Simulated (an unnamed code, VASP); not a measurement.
# Y3Sn7: PBEsol and r²SCAN

The system is a crystal of composition Y3Sn7. A run at the r²SCAN level (20 atoms, 4×4×2 k mesh) finished in 77 min in VASP, with 1 MPI rank on an AMD EPYC (Zen 5).

Starting cell: 10 atoms, space group Cmmm, edges of 13.178, 13.178 and 4.389 Å, angles of 90°, 90° and 161.1°, 24.72 Å³ per atom. Relaxation of cell and atoms, run with the unnamed code. Settings: plane waves to 420 eV with PAW; an 8×8×8 k mesh; no spin polarisation; PBEsol. Result: relaxed volume 25.07 Å³/atom, no gap.

Another cell: 20 atoms, space group Cmmm, edges of 6.192, 6.192 and 13.257 Å, angles of 96.6°, 96.6° and 90.6°, 25.07 Å³ per atom. Single point with forces, stress and fields on a grid, run with VASP 6.6.1. Settings: plane waves to 550 eV with PAW (Sn_d, Y_sv); a 4×4×2 k mesh; no spin polarisation. r²SCAN took 77 min with 1 MPI rank on an AMD EPYC (Zen 5). Result: no gap, pressure 2.4 GPa, largest force 0.122 eV/Å.

The time of r²SCAN includes a first step with PBE, which took 23 min.

Each step of the r²SCAN run was launched with `mpirun -np 1 vasp_std > vasp.out`.

Each time is the wall time of a single run on a host shared with other jobs, which makes it rough. The results hold for the settings shown, and need not be converged.
